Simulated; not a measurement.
# Timings for Ba3SrO4: PBE, HSE06 and more

The system is a crystal of composition Ba3SrO4. A run at the HSE06 level (8 atoms, 4×4×4 k mesh) took 41 s, on one NVIDIA H100 GPU and 2 threads of an AMD EPYC 7R13 (Zen 3).

Cell: 8 atoms, space group Pm-3m, edges of 5.462 Å, angles of 90°, 20.37 Å³ per atom. Single points with forces and stress, run with an electronic-structure code. Settings: no spin polarisation.
- PBE (plane waves to 420 eV with PAW; 6×6×6 mesh; also bands on a path): 6.8 s on 2 threads of an AMD EPYC 7R13 (Zen 3); gap 2.16 eV, pressure 1.2 GPa
- r²SCAN (plane waves to 500 eV with PAW; 4×4×4 mesh): 6.2 s on 2 threads of an Arm Neoverse V2; gap 2.51 eV, pressure 0.0 GPa
- HSE06 (plane waves to 420 eV with PAW; 4×4×4 mesh; also bands on a path and fields on a grid): 41 s on one NVIDIA H100 GPU and 2 threads of an AMD EPYC 7R13 (Zen 3); gap 3.46 eV, pressure −0.5 GPa
- PBE0 (plane waves to 420 eV with PAW; 4×4×4 mesh; also bands on a path): 41 s on one NVIDIA H100 GPU and 2 threads of an AMD EPYC 7R13 (Zen 3); gap 4.20 eV, pressure −0.5 GPa

No ratio to PBE is drawn for r²SCAN, HSE06 or PBE0, since the runs differ in hardware and settings.

Starting cell: 8 atoms, space group Pm-3m, edges of 5.493 Å, angles of 90°, 20.71 Å³ per atom. Relaxations of cell and atoms, computed with an electronic-structure code. Settings: a 4×4×4 k mesh; no spin polarisation.
- PBEsol (plane waves to 420 eV with PAW): 21 s on 4 threads of an Intel Xeon at 2.5 GHz (Skylake/Cascade Lake); relaxed volume 19.82 Å³/atom, gap 1.95 eV
- r²SCAN (plane waves to 500 eV with PAW): 21 s on 4 threads of an Arm Neoverse V1; relaxed volume 20.37 Å³/atom, gap 2.51 eV

No ratio is drawn from the two times, since the runs differ in hardware and settings.

The r²SCAN (relaxation) run was launched with `dft run input.yaml --threads 4 --pin off --max-ram 5529MiB --backend cpu --events-out ev --progress --plain --runs-dir out`.

Each time is the wall time of a single run on a shared host, where other jobs can slow it. Other jobs may have used the GPU too. The program was a development build of December 2026, and later builds may differ in speed. Gaps are read on the k mesh, which can miss the band edges. The results hold for the settings shown, and need not be converged.
